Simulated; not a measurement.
# The cost of calculations on Zr31CdO64

The system is a supercell of composition Zr31CdO64. A run at the HSE06 level (96 atoms, 1×1×1 shifted k mesh) finished in 2.2 min, on one NVIDIA GB300 GPU and 8 threads of an Arm Neoverse V2. Every run below took under five minutes.

Cell: 96 atoms, edges of 10.256, 10.423 and 10.590 Å, angles of 90°, 99.6° and 90°, 11.63 Å³ per atom. Single points with forces, populations and analysis of states, computed with an electronic-structure code. Settings: a 1×1×1 shifted k mesh; spin-polarised; symmetry off. Each one ran with one NVIDIA GB300 GPU and 8 threads of an Arm Neoverse V2.

| Method | Basis | Gap (eV) | Largest force (eV/Å) | Net moment (μB) | Wall time |
| --- | --- | --- | --- | --- | --- |
| r²SCAN | PAW, 500 eV | 0.17 | 0.416 | 2.00 | 13 s |
| HSE06 | PAW, 420 eV | 0.79 | 1.188 | 2.00 | 2.2 min |

No cost ratio is given, since the runs differ in settings.

The HSE06 run was launched with `dft run in.yaml --threads 8 --pin off --max-ram 118750MiB --runs-dir r --events-out ev --progress --plain --backend cuda --devices 0,`.

Times are wall-clock times, each measured once on a shared host, where other jobs can slow it. Other jobs may have used the GPU too. The times of the program are those of a development build of December 2026. With spin, its times can include a search for a lower state. Gaps lie between the cell's highest filled and lowest empty level on the k mesh. The results hold for the settings shown, and need not be converged.
